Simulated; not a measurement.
# What PBE and CCSD(T) cost for CH6AlFOS

CH6AlFOS has 11 atoms, and is taken here as neutral and with spin multiplicity 1. A run at the CCSD(T)/def2-TZVPP level (261 basis functions) finished in 1.7 min, on 8 threads of an Arm Neoverse V1.

Neighbour distances include: Al–S 2.44 Å, Al–F 1.66 Å, Al–O 1.81 Å, Al–C 1.94 Å. The geometry comes from a search for a transition state. Single points, run with an electronic-structure code. Each run used 8 threads of an Arm Neoverse V1.

| Method | Basis | Energy (hartree) | Correlation energy (hartree) | HOMO–LUMO gap (eV) | Wall time | Notes |
| --- | --- | --- | --- | --- | --- | --- |
| LDA | def2-TZVPP (261 functions) | −853.68399 | – | – | 0.85 s |  |
| PBE-D4 | def2-TZVPP (261 functions) | −857.13875 | – | – | 1.3 s |  |
| B97M-V | def2-TZVPP (261 functions) | −857.45359 | – | – | 5.0 s |  |
| r²SCAN-D4 | def2-TZVPP (261 functions) | −857.52372 | – | – | 2.6 s |  |
| HF | STO-3G (39 functions) | −845.04130 | – | – | 0.10 s |  |
| B3LYP-D4 | def2-TZVPP (261 functions) | −857.73315 | – | – | 1.7 s |  |
| PBE0-D4 | def2-TZVPP (261 functions) | −857.19915 | – | 8.20 | 1.9 s |  |
| ωB97M-V | def2-TZVPP (261 functions) | −857.55740 | – | – | 5.5 s |  |
| B2PLYP | def2-TZVPP (261 functions) | −857.29015 | – | – | 3.3 s | 13 frozen orbitals |
| MP2 | def2-QZVPP (491 functions) | −856.43646 | −1.04484 | – | 13 s | 13 frozen orbitals |
| RPA@PBE | def2-TZVPP (261 functions) | −856.84377 | −1.54364 | – | 3.2 s | 13 frozen orbitals |
| CCSD(T) | def2-TZVPP (261 functions) | −856.40100 | −1.03855 | – | 1.7 min | 13 frozen orbitals |

With matching settings and hardware, B2PLYP/def2-TZVPP took about 2.5 times as long as PBE-D4/def2-TZVPP, RPA@PBE/def2-TZVPP about 2.5 times and CCSD(T)/def2-TZVPP about 80 times. No ratio to PBE-D4/def2-TZVPP is drawn for MP2/def2-QZVPP, since the runs differ in settings.

The CCSD(T)/def2-TZVPP run was launched with `dft run in.yaml --threads 8 --pin off --events-out ev --progress --plain --max-ram 19148MiB`.

Each time is the wall time of a single run on a shared host, where other jobs can slow it. The program was a development build of December 2026, and later builds may differ in speed. Unless noted, its times include a search for a lower state from other starts. Results belong to these settings; their convergence is not shown here.
